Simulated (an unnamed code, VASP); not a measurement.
Ba2SrI6 at 2 levels of theory: results, times and hardware

The system is a crystal of composition Ba2SrI6. A relaxation of cell and atoms at the r²SCAN+rVV10 level (9 atoms, 6×6×2 k mesh) needed 5.3 min in the unnamed code, on 4 threads of an Arm Neoverse V1.

Starting cell: 9 atoms, space group C2/m, edges of 7.764, 7.764 and 10.833 Å, angles of 89.7°, 89.7° and 36.1°, 42.76 Å³ per atom. Relaxation of cell and atoms, run with the unnamed code. Settings: plane waves to 500 eV with PAW; a 6×6×2 k mesh; no spin polarisation. r²SCAN+rVV10 took 5.3 min on 4 threads of an Arm Neoverse V1. Result: relaxed volume 43.76 Å³/atom, gap 3.05 eV.

The cell is the same as at the start above. Single point with forces, stress and fields on a grid, run with VASP 6.6.1. Settings: plane waves to 500 eV with PAW (Ba_sv, I, Sr_sv); a 4×4×2 k mesh; no spin polarisation; PBEsol. Result: gap 2.61 eV, pressure 0.3 GPa, largest force 0.062 eV/Å.

The r²SCAN+rVV10 run was launched with:
    dft run input.yaml --threads 4 --pin off --max-ram 4608MiB --backend cpu --events-out ev --progress --plain --runs-dir out

Each time is the wall time of a single run on a host shared with other jobs, which makes it rough. The unnamed code was a development build of December 2026, and later builds may differ in speed. Gaps are read on the k mesh, which can miss the band edges. The results hold for the settings shown, and need not be converged.
